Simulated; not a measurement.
# C4H11GaO: results and run times by method

C4H11GaO has 17 atoms, and is taken here with a charge of +1 and with spin multiplicity 2. A run at the CCSD(T)/def2-TZVPP level (357 basis functions) finished in 3.2 min, on one NVIDIA H100 GPU and 2 threads of an AMD EPYC 7R13 (Zen 3). Every run below took under five minutes.

Neighbour distances include: Ga–O 2.22 Å, Ga–C 2.03 Å, C–O 1.46 Å, C–C 1.52 Å. Single points, computed with an electronic-structure code. Settings: unrestricted. Each one ran with one NVIDIA H100 GPU and 2 threads of an AMD EPYC 7R13 (Zen 3).

| Method | Basis | Energy (hartree) | Correlation energy (hartree) | Wall time | Notes |
| --- | --- | --- | --- | --- | --- |
| PBE-D4 | def2-TZVPP (357 functions) | −2158.30079 | – | 17 s |  |
| r²SCAN-D4 | def2-TZVPP (357 functions) | −2158.74621 | – | 14 s |  |
| B3LYP-D4 | def2-TZVPP (357 functions) | −2158.96484 | – | 12 s |  |
| PBE0-D4 | def2-TZVPP (357 functions) | −2158.36555 | – | 14 s |  |
| ωB97M-V | def2-TZVPP (357 functions) | −2158.65689 | – | 22 s |  |
| B2PLYP | def2-TZVPP (357 functions) | −2158.31098 | – | 18 s | 14 frozen orbitals |
| MP2 | def2-QZVPP (704 functions) | −2157.27402 | −1.45108 | 28 s | 14 frozen orbitals |
| CCSD(T) | def2-TZVPP (357 functions) | −2157.01553 | −1.24436 | 3.2 min | 14 frozen orbitals |

No ratio to PBE-D4/def2-TZVPP is drawn for the higher levels, because of different settings or searches for a lower state.

The CCSD(T)/def2-TZVPP run was launched with `dft run in.yaml --threads 2 --pin off --events-out ev --progress --plain --max-ram 32768MiB --backend cuda --devices 0, --max-vram 18GiB`.

Times are wall-clock times, each measured once on a shared host, where other jobs can slow it. Other jobs may have used the GPU too. The times of the program are those of a development build of December 2026. Unless noted, its times include a search for a lower state from other starts. The results hold for the settings shown, and need not be converged.
